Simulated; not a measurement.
# Timings for SnGe2: PBE, RPA@PBE and more

SnGe2 has 3 atoms, and is taken here as neutral and with spin multiplicity 5, which need not be its ground state. A run at the RPA@PBE/def2-TZVP level (146 basis functions) needed 4.9 s, on 4 threads of an Arm Neoverse V1, building on an earlier run. Every run below took under a minute.

Neighbour distances: Sn–Ge 2.73 to 3.08 Å, Ge–Ge 2.50 Å. Single points, run with an electronic-structure code. Settings: def2-TZVP (146 functions); unrestricted; no search from other starts; core potential; started from an earlier run. Each run used 4 threads of an Arm Neoverse V1.

| Method | Energy (hartree) | Correlation energy (hartree) | Wall time | Notes |
| --- | --- | --- | --- | --- |
| PBE-D4 | −4367.63491 | – | 3.0 s |  |
| r²SCAN-D4 | −4368.31097 | – | 10 s |  |
| PBE0-D4 | −4367.73589 | – | 7.0 s |  |
| r²SCAN0-D4 | −4368.24144 | – | 17 s |  |
| ωB97X-V | −4367.80883 | – | 25 s |  |
| B2PLYP | −4367.29805 | – | 9.5 s | 22 frozen orbitals |
| MP2 | −4364.76186 | −0.71311 | 5.5 s | 22 frozen orbitals |
| RPA@PBE | −4365.04216 | −1.05854 | 4.9 s | 22 frozen orbitals |

No ratio to PBE-D4 is drawn for the higher levels, because of a start from an earlier run.

The RPA@PBE run was launched with `dft run in.yaml --threads 4 --pin off --events-out ev --progress --plain --max-ram 3916MiB`.

Each time is the wall time of a single run on a shared host, where other jobs can slow it. The times of the program are those of a development build of December 2026. The results hold for the settings shown, and need not be converged.
